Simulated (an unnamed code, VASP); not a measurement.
# How long does HSE06 take for InN?

The system is a crystal of composition InN. A relaxation of cell and atoms at the HSE06 level (4 atoms, 6×6×4 k mesh) finished in 90 s in the unnamed code, on one NVIDIA H100 GPU and 2 threads of an AMD EPYC 7R13 (Zen 3).

Starting cell: 4 atoms, space group P6_3mc, edges of 3.533, 3.533 and 5.693 Å, angles of 90°, 90° and 120°, 15.39 Å³ per atom. Relaxations of cell and atoms, computed with the unnamed code. Settings: no spin polarisation.

| Method | Basis | k mesh | Relaxed volume (Å³/atom) | Gap (eV) | Wall time | Hardware | Notes |
| --- | --- | --- | --- | --- | --- | --- | --- |
| PBE | PAW, 420 eV | 9×9×5 | 16.07 | none | 18 s | 2 threads, Arm Neoverse V2 | also fields on a grid |
| r²SCAN-D4 | PAW, 500 eV | 9×9×5 | 15.46 | 0.09 | 20 s | 2 threads, Arm Neoverse V2 |  |
| HSE06 | PAW, 420 eV | 6×6×4 | 15.45 | 0.72 | 90 s | 1 × NVIDIA H100 + 2 threads, AMD EPYC 7R13 (Zen 3) |  |
| PBE0 | PAW, 420 eV | 6×6×4 | 15.43 | 1.33 | 2.4 min | 1 × NVIDIA H100 + 2 threads, AMD EPYC 7R13 (Zen 3) |  |

No ratio to PBE is drawn for r²SCAN-D4, HSE06 or PBE0, since the runs differ in hardware or settings.

Another cell: 4 atoms, space group P6_3mc, edges of 3.539, 3.539 and 5.713 Å, angles of 90°, 90° and 120°, 15.49 Å³ per atom. Single points with forces, stress and bands on a path, computed with VASP 6.6.1. Settings: plane waves to 520 eV with PAW (In_d, N); no spin polarisation.

| Method | k mesh | Gap (eV) | Pressure (GPa) | Largest force (eV/Å) | Hardware | Notes |
| --- | --- | --- | --- | --- | --- | --- |
| PBEsol | 6×6×3 | none | 0.1 | 0.008 | 4 MPI ranks, Intel Xeon Platinum 8488C (Sapphire Rapids) |  |
| r²SCAN | 12×12×6 | 0.10 | 1.4 | 0.005 | 1 MPI rank, Intel Xeon 6975P-C (Granite Rapids) |  |
| PBE0 | 6×6×3 | 1.32 | −0.3 | 0.008 | 4 MPI ranks, Intel Xeon Platinum 8488C (Sapphire Rapids) | PRECFOCK = Fast |

PBE0 gives a gap of 1.32 eV where PBEsol gives none.

Each step of the PBE0 (VASP) run was launched with `mpirun -np 4 vasp_std > vasp.out`.

Times are wall-clock times, each measured once on a host shared with other jobs, which makes it rough. Other jobs may have used the GPU too. The unnamed code was a development build of December 2026, and later builds may differ in speed. Gaps are read on the k mesh, which can miss the band edges. Results belong to these settings; their convergence is not shown here.
